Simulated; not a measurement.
How long does CCSD(T) take for Al3Sb3?

Al3Sb3 has 6 atoms, and is taken here with a charge of +1 and with spin multiplicity 4, which need not be its ground state. A run at the CCSD(T)/def2-SVP level (132 basis functions) took 2.6 min, on 4 threads of an Arm Neoverse N1, building on an earlier run.

Neighbour distances: Al–Sb 2.59 Å, Al–Al 2.74 Å. Single points, run with an electronic-structure code. Settings: unrestricted; no search from other starts. Each run used 4 threads of an Arm Neoverse N1.

Method     Basis                      Energy (hartree)  Correlation energy (hartree)  Wall time  Notes
BLYP-D4    def2-TZVP (261 functions)  −1447.83913       –                             14 s       core potential; started from an earlier run
PBE-D4     def2-TZVP (261 functions)  −1447.56491       –                             14 s       core potential; started from an earlier run
B97M-V     def2-TZVP (261 functions)  −1447.75816       –                             57 s       core potential; started from an earlier run
r²SCAN-D4  def2-TZVP (261 functions)  −1448.16409       –                             36 s       core potential; started from an earlier run
HF         STO-3G (108 functions)     −19471.07541      –                             14 s
PBE0-D4    def2-TZVP (261 functions)  −1447.64895       –                             45 s       core potential; started from an earlier run
MP2        def2-TZVP (261 functions)  −1444.61029       −1.16892                      32 s       27 frozen orbitals; core potential; started from an earlier run
CCSD(T)    def2-SVP (132 functions)   −1443.69123       −0.52822                      2.6 min    27 frozen orbitals; core potential; started from an earlier run

No ratio to PBE-D4/def2-TZVP is drawn for the higher levels, because of different settings or a start from an earlier run. ⟨S²⟩ of the unrestricted determinant reaches 4.07, against 3.75 for a pure spin state.

The CCSD(T)/def2-SVP run was launched with:
    dft run in.yaml --threads 4 --pin off --events-out ev --progress --plain --max-ram 4787MiB

Each time is the wall time of a single run on a host shared with other jobs, which makes it rough. The times of the program are those of a development build of December 2026. Results belong to these settings; their convergence is not shown here.
